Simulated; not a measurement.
What PBEsol and HSE06 cost for In7GaAs8

The system is a periodic cell of composition In7GaAs8. A run at the HSE06 level (64 atoms, 1×1×1 shifted k mesh) needed 74 s, on one NVIDIA GB300 GPU and 8 threads of an Arm Neoverse V2. Every run below took under five minutes.

Cell: 64 atoms, space group P1, edges of 12.064 Å, angles of 90°, 27.43 Å³ per atom. Single point with forces, populations and analysis of states, run with an electronic-structure code. Settings: plane waves to 420 eV with PAW; a 1×1×1 shifted k mesh; no spin polarisation; symmetry off. HSE06 took 74 s on one NVIDIA GB300 GPU and 8 threads of an Arm Neoverse V2. Result: largest force 0.061 eV/Å.

At one k point in this cell, the results of HSE06 may be off.

Starting cell: 64 atoms, space group P1, edges of 12.072 Å, angles of 90°, 27.49 Å³ per atom. Relaxation of the atoms and part of the cell, run with an electronic-structure code. Further output: populations. Settings: plane waves to 420 eV with PAW; a 1×1×1 shifted k mesh; no spin polarisation; symmetry off. PBEsol took 10 s on one NVIDIA GB300 GPU and 8 threads of an Arm Neoverse V2. Result: relaxed volume 27.43 Å³/atom, gap 1.05 eV.

The HSE06 run was launched with:
    dft run in.yaml --threads 8 --pin off --max-ram 118750MiB --runs-dir r --events-out ev --progress --plain --backend cuda --devices 0,

Times are wall-clock times, each measured once on a shared host, where other jobs can slow it. Other jobs may have used the GPU too. The program was a development build of December 2026, and later builds may differ in speed. Gaps are read on the k mesh, which can miss the band edges. The results hold for the settings shown, and need not be converged.
